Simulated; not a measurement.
# The cost of calculations on NaSiH2SF

NaSiH2SF (SMILES [F][Na-][S+]=[SiH2]) has 6 atoms, and is taken here as neutral and with spin multiplicity 1. A run at the r²SCAN-D4/def2-SVP level (75 basis functions) took 5.1 s, on 1 thread of an Arm Neoverse V1.

Neighbour distances: Si–S 1.98 Å, Na–S 2.84 Å, Na–F 1.75 Å, Si–H 1.45 to 1.46 Å. Single points, computed with an electronic-structure code. Each one ran with 1 thread of an Arm Neoverse V1.

| Method | Basis | Energy (hartree) | Wall time | Notes |
| --- | --- | --- | --- | --- |
| r²SCAN-D4 | def2-SVP (75 functions) | −950.57395 | 5.1 s | no search from other starts |
| HF | STO-3G (34 functions) | −937.73424 | 0.16 s |  |

No cost ratio is given, since the runs differ in settings.

The r²SCAN-D4/def2-SVP run was launched with `dft run input.yaml --threads 1 --pin off --max-ram 2610MiB --events-out events.jsonl --progress --plain --runs-dir runs`.

Each time is the wall time of a single run on a shared host, where other jobs can slow it. The program was a development build of December 2026, and later builds may differ in speed. Unless noted, its times include a search for a lower state from other starts. Results belong to these settings; their convergence is not shown here.
